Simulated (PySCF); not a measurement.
What revPBE and LC-ωPBE cost for C5H8BrClF2

C5H8BrClF2 (SMILES FC(CCl)CC(F)CBr) has 17 atoms, and is taken here as neutral and with spin multiplicity 1. An NMR calculation at the LC-ωPBE/6-31G* level (164 basis functions) finished in 34 s in PySCF, on 1 thread of an AMD EPYC 9R45 (Zen 5).

Neighbour distances include: C–Br 1.95 Å, C–Cl 1.78 Å, C–F 1.38 Å, C–C 1.52 to 1.53 Å. NMR calculation, run with PySCF 2.14.0 (with in-house routines). Settings: 6-31G* (164 functions); density fitting. LC-ωPBE took 34 s on 1 thread of an AMD EPYC 9R45 (Zen 5). Result: mean C shielding 140.1 ppm, mean H shielding 29.04 ppm, HOMO–LUMO gap 13.16 eV.

The geometry is the same as above. Single point, run with PySCF 2.14.0 (with in-house routines). Settings: cc-pVDZ (183 functions); density fitting. revPBE took 22 s on 1 thread of an AMD EPYC 9R45 (Zen 5). Result: energy −3428.94234 hartree, HOMO–LUMO gap 5.52 eV, dipole 2.59 D.

Times are wall-clock times, each measured once on a host shared with other jobs, which makes it rough. Results belong to these settings; their convergence is not shown here.
